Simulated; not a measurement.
# Timings for GaHF2: PBE, CCSDTQ and more

GaHF2 has 4 atoms, and is taken here as neutral and with spin multiplicity 3, which need not be its ground state. A run at the CCSDTQ/STO-3G level (29 basis functions) took 82 s, on 1 thread of an Arm Neoverse V2. Every run below took under five minutes.

Neighbour distances: Ga–F 1.74 Å, Ga–H 1.54 Å. Single points, computed with an electronic-structure code. Each run used 1 thread of an Arm Neoverse V2.

| Method | Basis | Energy (hartree) | Correlation energy (hartree) | Dipole (D) | Wall time | Notes |
| --- | --- | --- | --- | --- | --- | --- |
| LDA | cc-pVDZ (60 functions) | −2120.63634 | – | – | 6.0 s | unrestricted |
| PBE | cc-pVDZ (60 functions) | −2124.46849 | – | – | 12 s | unrestricted |
| r²SCAN | cc-pVDZ (60 functions) | −2124.85094 | – | 2.28 | 48 s | unrestricted; also forces |
| HF | cc-pVDZ (60 functions) | −2122.49287 | – | – | 4.1 s | unrestricted |
| B3LYP | cc-pVDZ (60 functions) | −2124.98609 | – | – | 6.0 s | unrestricted |
| BHLYP | cc-pVDZ (60 functions) | −2124.81888 | – | – | 4.2 s | unrestricted |
| PBE0 | cc-pVDZ (60 functions) | −2124.48820 | – | 2.94 | 4.7 s | unrestricted; also forces |
| B2PLYP | cc-pVDZ (60 functions) | −2124.36711 | – | – | 9.5 s | 16 frozen orbitals; unrestricted |
| MP2 | cc-pVDZ (60 functions) | −2122.94208 | −0.45083 | – | 15 s | 11 frozen orbitals; restricted open-shell; also forces |
| RPA@PBE | cc-pVDZ (60 functions) | −2123.13315 | −0.72927 | – | 15 s | 16 frozen orbitals; unrestricted |
| MRCISD+Q(2,5) | STO-3G (29 functions) | −2097.65609 | – | – | 2.4 s | frozen core; restricted open-shell; no search from other starts; density fitting |
| CCSDTQ | STO-3G (29 functions) | −2097.63027 | −0.07341 | – | 82 s | 16 frozen orbitals; restricted open-shell; no search from other starts |

No ratio to PBE/cc-pVDZ is drawn for the higher levels, because of different settings or searches for a lower state.

The CCSDTQ/STO-3G run was launched with `dft run in.yaml --threads 1 --pin off --events-out ev --progress --plain --max-ram 2393MiB`.

Times are wall-clock times, each measured once on a shared host, where other jobs can slow it. The times of the program are those of a development build of December 2026. Unless noted, its times include a search for a lower state from other starts. The results hold for the settings shown, and need not be converged.
